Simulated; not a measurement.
# C2H4ClNO at 9 levels of theory: results, times and hardware

C2H4ClNO (SMILES C=C.O=NCl) has 9 atoms, and is taken here as neutral and with spin multiplicity 1. A run at the CCSD(T)/def2-SVP level (94 basis functions) needed 20 s, on 1 thread of an Intel Xeon at 2.7 GHz.

Neighbour distances: N–Cl 1.79 Å, N–O 1.16 Å, C–C 1.32 Å, C–H 1.08 Å. No bond of normal length joins C2H4 and NOCl, which come within 2.62 Å. Single points, run with an electronic-structure code. Settings: def2-SVP (94 functions). Each one ran with 1 thread of an Intel Xeon at 2.7 GHz.

| Method | Energy (hartree) | Correlation energy (hartree) | Wall time | Notes |
| --- | --- | --- | --- | --- |
| PBEsol-D4 | −666.46330 | – | 2.8 s |  |
| SVWN5 | −665.16935 | – | 1.0 s |  |
| HF | −666.41461 | – | 1.2 s |  |
| B3LYP | −668.37795 | – | 3.3 s |  |
| BHLYP | −668.22253 | – | 2.8 s |  |
| ωB97M-V | −668.25029 | – | 8.4 s |  |
| B2PLYP | −668.00607 | – | 6.9 s | 9 frozen orbitals |
| MP2 | −667.18091 | −0.76630 | 2.5 s | 9 frozen orbitals |
| CCSD(T) | −667.25302 | −0.83841 | 20 s | 9 frozen orbitals |

On like hardware and at like settings, ωB97M-V took about 3.0 times as long as PBEsol-D4, and B2PLYP about 2.5 times. No ratio to PBEsol-D4 is drawn for MP2 or CCSD(T), since the runs differ in settings. MP2 gives 91 % of the correlation energy of CCSD(T).

The CCSD(T) run was launched with `dft run job.yaml --threads 1 --pin off --max-ram 2610MiB --events-out events.jsonl --progress --plain --runs-dir runs`.

Times are wall-clock times, each measured once on a shared host, where other jobs can slow it. The program was a development build of December 2026, and later builds may differ in speed. Unless noted, its times include a search for a lower state from other starts. Results belong to these settings; their convergence is not shown here.
